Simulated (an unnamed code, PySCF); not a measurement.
# CH9BN2: HF and PBE0

CH9BN2 has 13 atoms, and is taken here as neutral and with spin multiplicity 1. A TDDFT calculation at the PBE0/def2-SVPD level (152 basis functions) finished in 10 s in PySCF, on 1 thread of an Arm Neoverse V2.

Neighbour distances include: C–N 1.45 Å, B–N 1.38 Å, N–H 1.01 Å, C–H 1.09 Å. No bond of normal length joins CH6BN and NH3, which come within 2.48 Å. TDDFT calculation with polarisability, run with PySCF 2.14.0 (with in-house routines). Settings: def2-SVPD (152 functions); density fitting. PBE0 (6 singlets and 2 triplets) took 10 s on 1 thread of an Arm Neoverse V2. Result: lowest singlet excitation 6.38 eV, HOMO–LUMO gap 7.51 eV.

Neighbour distances at the start include: C–N 1.44 Å, B–N 1.47 Å, N–H 1.00 to 1.03 Å, C–H 1.08 to 1.09 Å. No bond of normal length joins CH6BN and NH3, which come within 2.27 Å. Geometry optimisation, computed with the unnamed code. Settings: 6-31G* (78 functions); HF. Result: energy −176.70136 hartree, dipole 3.59 D.

Times are wall-clock times, each measured once on a host shared with other jobs, which makes it rough. The unnamed code was a development build of December 2026. The results hold for the settings shown, and need not be converged.
